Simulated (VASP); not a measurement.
# What LDA and r²SCAN cost for Rb4P2H

The system is a crystal of composition Rb4P2H. A run at the r²SCAN level (7 atoms, 7×7×7 k mesh) finished in 18 min in VASP, with 1 MPI rank on an AMD EPYC (Zen 5).

Cell: 7 atoms, space group R-3m, edges of 5.690, 5.690 and 9.601 Å, angles of 107.2°, 107.2° and 60°, 36.13 Å³ per atom. Single points with forces, stress and fields on a grid, computed with VASP 6.6.1.
- LDA+SOC (plane waves to 500 eV with PAW (H, P, Rb_sv); 4×4×4 mesh; noncollinear spin; also populations): 9.5 min with 1 MPI rank on an AMD EPYC (Zen 4); pressure −1.8 GPa, largest force 1.132 eV/Å
- r²SCAN (plane waves to 520 eV with PAW (H, P, Rb_sv); 7×7×7 mesh; no spin polarisation): 18 min with 1 MPI rank on an AMD EPYC (Zen 5); no gap, pressure −0.2 GPa, largest force 1.213 eV/Å

No cost ratio is given, since the runs differ in hardware and settings. The forces show that the atoms are well away from equilibrium. The time of r²SCAN includes a first step with PBE, which took 4.2 min.

Each step of the r²SCAN run was launched with `mpirun -np 1 vasp_std > vasp.out`.

Times are wall-clock times, each measured once on a host shared with other jobs, which makes it rough. Results belong to these settings; their convergence is not shown here.
